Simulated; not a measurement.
# How long does r²SCAN take for YCoC?

The system is a crystal of composition YCoC. A run at the r²SCAN level (6 atoms, 10×10×6 k mesh) finished in 42 s, on 1 thread of an Arm Neoverse V2. Every run below took under a minute.

Cell: 6 atoms, space group P4_2/mmc, edges of 3.627, 3.627 and 6.915 Å, angles of 90°, 15.16 Å³ per atom. Single points with forces and stress, run with an electronic-structure code. Settings: a 10×10×6 k mesh; no spin polarisation. Each one ran with 1 thread of an Arm Neoverse V2.
- PBE (plane waves to 420 eV with PAW): 14 s; no gap, pressure −0.7 GPa
- r²SCAN (plane waves to 500 eV with PAW): 42 s; no gap, pressure −2.5 GPa

No cost ratio is given, since the runs differ in settings.

The r²SCAN run was launched with `dft run input.yaml --threads 1 --pin off --max-ram 2560MiB --backend cpu --events-out ev --progress --plain --runs-dir out`.

Times are wall-clock times, each measured once on a host shared with other jobs, which makes it rough. The times of the program are those of a development build of December 2026. Results belong to these settings; their convergence is not shown here.
